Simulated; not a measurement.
# What PBE and RPA@PBE cost for C24H8ClCoN8

C24H8ClCoN8 has 42 atoms, and is taken here as neutral and with spin multiplicity 1. A run at the RPA@PBE/def2-SVP level (537 basis functions) finished in 26 s, on one NVIDIA H100 GPU and 4 threads of an AMD EPYC 7R13 (Zen 3), building on an earlier run. Every run below took under a minute.

Neighbour distances include: Co–Cl 2.17 Å, Co–N 1.98 Å, C–N 1.17 to 1.38 Å, C–C 1.37 to 1.44 Å. Single points, computed with an electronic-structure code. Settings: no search from other starts; started from an earlier run. Each run used one NVIDIA H100 GPU and 4 threads of an AMD EPYC 7R13 (Zen 3).

| Method | Basis | Energy (hartree) | Correlation energy (hartree) | HOMO–LUMO gap (eV) | Dipole (D) | Wall time | Notes |
| --- | --- | --- | --- | --- | --- | --- | --- |
| LDA | def2-TZVP (1122 functions) | −3185.18838 | – | 0.83 | 2.15 | 9.5 s | density fitting; also forces |
| PBE-D4 | def2-TZVP (1122 functions) | −3199.01101 | – | 0.99 | – | 10 s | density fitting |
| r²SCAN-D4 | def2-TZVP (1122 functions) | −3200.20006 | – | 1.45 | – | 11 s | density fitting |
| HF | 6-31G (344 functions) | −3189.12767 | – | 6.05 | – | 7.5 s |  |
| B3LYP-D4 | 6-31G (344 functions) | −3199.98405 | – | 2.74 | – | 8.5 s |  |
| PBE0-D4 | def2-TZVP (1122 functions) | −3199.01003 | – | 2.84 | 2.49 | 12 s | density fitting; also forces |
| MP2 | def2-SVP (537 functions) | −3193.43951 | −4.90967 | – | – | 30 s | 42 frozen orbitals |
| RPA@PBE | def2-SVP (537 functions) | −3195.52422 | −7.39820 | – | – | 26 s | 42 frozen orbitals |

No ratio to PBE-D4/def2-TZVP is drawn for the higher levels, because of different settings or a start from an earlier run.

The RPA@PBE/def2-SVP run was launched with `dft run in.yaml --threads 4 --pin off --events-out ev --progress --plain --max-ram 66560MiB --backend cuda --devices 0, --max-vram 37GiB`.

Times are wall-clock times, each measured once on a shared host, where other jobs can slow it. Other jobs may have used the GPU too. The times of the program are those of a development build of December 2026. The results hold for the settings shown, and need not be converged.
